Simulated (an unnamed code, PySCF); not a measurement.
Timings for C6H8: CCSD(T) and more

C6H8 (SMILES CC1=CC=CC1) has 14 atoms, and is taken here as neutral and with spin multiplicity 1. A run at the CCSD(T)/def2-SVP level (124 basis functions) took 8.7 s in the unnamed code, on 2 threads of an AMD EPYC 9R45 (Zen 5).

Neighbour distances: C–C 1.35 to 1.51 Å, C–H 1.09 to 1.11 Å. Single points, computed with the unnamed code. Hardware for each run: 2 threads of an AMD EPYC 9R45 (Zen 5).

Method   Basis                       Energy (hartree)  Correlation energy (hartree)  HOMO–LUMO gap (eV)  Dipole (D)  Wall time  Notes
PBE0     def2-SVPD (184 functions)   −232.98060        –                             5.59                0.76        2.9 s      also forces
MP2      def2-TZVPP (298 functions)  −232.89422        −0.97957                      –                   –           5.7 s      6 frozen orbitals
CCSD(T)  def2-SVP (124 functions)    −232.56094        −0.89727                      –                   –           8.7 s      6 frozen orbitals

No ratio to PBE0/def2-SVPD is drawn for MP2/def2-TZVPP or CCSD(T)/def2-SVP, since the runs differ in settings.

Another geometry was used too. Neighbour distances: C–C 1.34 to 1.50 Å, C–H 1.07 to 1.09 Å. NMR calculations, computed with PySCF 2.14.0 (with in-house routines). Settings: density fitting. Each run used 1 thread of an AMD EPYC 9B45 (Zen 5).

Method  Basis                      Mean C shielding (ppm)  Mean H shielding (ppm)  HOMO–LUMO gap (eV)  Notes
BLYP    def2-TZVP (234 functions)  76.7                    28.02                   3.67
PBE0    pcSseg-1 (142 functions)   80.9                    27.72                   5.68                also field gradients and fields on a grid

Neighbour distances: C–C 1.34 to 1.50 Å, C–H 1.07 to 1.09 Å. Single point, run with the unnamed code. Settings: def2-SVP (124 functions); no search from other starts. r²SCAN-D4 took 1.8 s on 2 threads of an Intel Xeon at 2.7 GHz. Result: energy −233.10472 hartree, HOMO–LUMO gap 4.05 eV.

The CCSD(T)/def2-SVP run was launched with:
    dft run input.yaml --threads 2 --pin off --max-ram 4350MiB --events-out events.jsonl --progress --plain --runs-dir runs

Each time is the wall time of a single run on a host shared with other jobs, which makes it rough. The times of the unnamed code are those of a development build of December 2026. Unless noted, its times include a search for a lower state from other starts. Results belong to these settings; their convergence is not shown here.
